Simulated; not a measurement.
# Ca6O6 at 3 levels of theory: results, times and hardware

Ca6O6 has 12 atoms, and is taken here with a charge of +1 and with spin multiplicity 2. A run at the PBE0-D4/def2-SVP level (228 basis functions) finished in 65 s, on 4 threads of an Arm Neoverse V1. Every run below took under five minutes.

Neighbour distances: Ca–Ca 3.13 to 3.77 Å, Ca–O 2.15 to 2.20 Å. Single points, computed with an electronic-structure code. Settings: def2-SVP (228 functions); unrestricted; no search from other starts. Hardware for each run: 4 threads of an Arm Neoverse V1.
- PBE-D4 (started from an earlier run): 51 s; energy −4514.82688 hartree
- HF (started from an earlier run): 31 s; energy −4509.32402 hartree
- PBE0-D4: 65 s; energy −4515.02489 hartree

No ratio to PBE-D4 is drawn for PBE0-D4, since the runs differ in settings.

The PBE0-D4 run was launched with `dft run in.yaml --threads 4 --pin off --events-out ev --progress --plain --max-ram 6963MiB`.

Each time is the wall time of a single run on a host shared with other jobs, which makes it rough. The program was a development build of December 2026, and later builds may differ in speed. Results belong to these settings; their convergence is not shown here.
